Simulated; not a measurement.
# What PBE and r²SCAN cost for Ti8O15

The system is a supercell of composition Ti8O15 with a charge of −1 per cell. A run at the r²SCAN level (23 atoms, 1×1×1 shifted k mesh) took 12 s, on 8 threads of an Arm Neoverse V2.

Cell: 23 atoms, edges of 7.597, 7.597 and 5.545 Å, angles of 110°, 110° and 90°, 12.17 Å³ per atom. Single points with forces, computed with an electronic-structure code. Settings: a 1×1×1 shifted k mesh; spin-polarised; total moment held. Each one ran with 8 threads of an Arm Neoverse V2.

| Method | Basis | Gap (eV) | Largest force (eV/Å) | Net moment (μB) | Wall time |
| --- | --- | --- | --- | --- | --- |
| LDA | PAW (an earlier set), 420 eV | 0.19 | – | 1.00 | 3.9 s |
| PBE | PAW (an earlier set), 550 eV | 0.29 | 0.019 | 1.00 | 5.5 s |
| r²SCAN | PAW (an earlier set), 500 eV | 0.35 | 0.180 | 1.00 | 12 s |

No ratio to PBE is drawn for r²SCAN, since the runs differ in settings.

The r²SCAN run was launched with `dft run input.yaml --threads 8 --pin off --max-ram 18841MiB --backend cpu --events-out ev --progress --plain --runs-dir out`.

Each time is the wall time of a single run on a host shared with other jobs, which makes it rough. The times of the program are those of a development build of December 2026. With spin, its times can include a search for a lower state. Gaps lie between the cell's highest filled and lowest empty level on the k mesh. The 1×1×1 mesh is coarse, and a denser one would cost more. Some runs may not have reached the lowest state. Results belong to these settings; their convergence is not shown here.
